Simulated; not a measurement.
# Timings for VFe: PBE and r²SCAN

The system is a crystal of composition VFe. A relaxation of cell and atoms at the r²SCAN level (2 atoms, 18×18×10 k mesh) needed 3.2 min, on 1 thread of an AMD EPYC 9R45 (Zen 5).

Starting cell: 2 atoms, space group Cmmm, edges of 2.508, 2.508 and 4.059 Å, angles of 90°, 90° and 107.4°, 12.18 Å³ per atom. Relaxations of cell and atoms, run with an electronic-structure code. Further output: populations. Settings: an 18×18×10 k mesh; spin-polarised.
- PBE (plane waves to 420 eV with PAW): 8.0 min on 1 thread of an Arm Neoverse N1; relaxed volume 12.02 Å³/atom, no gap, net moment 1.27 μB
- r²SCAN (plane waves to 500 eV with PAW; also fields on a grid): 3.2 min on 1 thread of an AMD EPYC 9R45 (Zen 5); relaxed volume 12.17 Å³/atom, no gap, net moment 1.40 μB

No ratio is drawn from the two times, since the runs differ in hardware and settings.

The r²SCAN run was launched with `dft run input.yaml --threads 1 --pin off --max-ram 2560MiB --backend cpu --events-out ev --progress --plain --runs-dir out`.

Each time is the wall time of a single run on a shared host, where other jobs can slow it. The times of the program are those of a development build of December 2026. With spin, its times can include a search for a lower state. Some runs may not have reached the lowest state. The results hold for the settings shown, and need not be converged.
